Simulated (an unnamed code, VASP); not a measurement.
# The cost of calculations on Pt3Zn

The system is a crystal of composition Pt3Zn. A run at the HSE06 level (4 atoms, 6×6×6 k mesh) finished in 4.0 min in the unnamed code, on 2 threads of an Intel Xeon 6975P-C (Granite Rapids).

Cell: 4 atoms, space group Pm-3m, edges of 3.929 Å, angles of 90°, 15.16 Å³ per atom. Single points with forces and stress, computed with the unnamed code. Settings: no spin polarisation.
- PBE (plane waves to 420 eV with PAW; 10×10×10 mesh; also bands on a path, DOS, Bader charges, populations and fields on a grid): 32 s on 1 thread of an Intel Xeon Platinum 8488C (Sapphire Rapids); no gap, pressure 0.0 GPa
- r²SCAN (plane waves to 500 eV with PAW; 10×10×10 mesh): 11 s on 1 thread of an Intel Xeon Platinum 8488C (Sapphire Rapids); no gap, pressure −5.7 GPa
- HSE06 (plane waves to 420 eV with PAW; 6×6×6 mesh; also bands on a path, DOS, populations and fields on a grid): 4.0 min on 2 threads of an Intel Xeon 6975P-C (Granite Rapids); no gap, pressure −6.3 GPa
- PBE0 (plane waves to 420 eV with PAW; 6×6×6 mesh; also DOS, populations and fields on a grid): 58 s on 2 threads of an Intel Xeon 6975P-C (Granite Rapids); no gap, pressure −6.2 GPa

No ratio to PBE is drawn for r²SCAN, HSE06 or PBE0, since the runs differ in hardware or settings.

Starting cell: 4 atoms, space group Pm-3m, edges of 3.893 Å, angles of 90°, 14.75 Å³ per atom. Relaxations of cell and atoms, run with VASP 6.6.1. Settings: plane waves to 600 eV with PAW (Pt, Zn); no spin polarisation.
- PBEsol (12×12×12 mesh): relaxed volume 14.55 Å³/atom, no gap
- r²SCAN (8×8×8 mesh): relaxed volume 14.82 Å³/atom, no gap

The HSE06 run was launched with `dft run input.yaml --threads 2 --pin off --max-ram 5120MiB --backend cpu --events-out ev --progress --plain --runs-dir out`.

Each time is the wall time of a single run on a shared host, where other jobs can slow it. The times of the unnamed code are those of a development build of December 2026. Results belong to these settings; their convergence is not shown here.
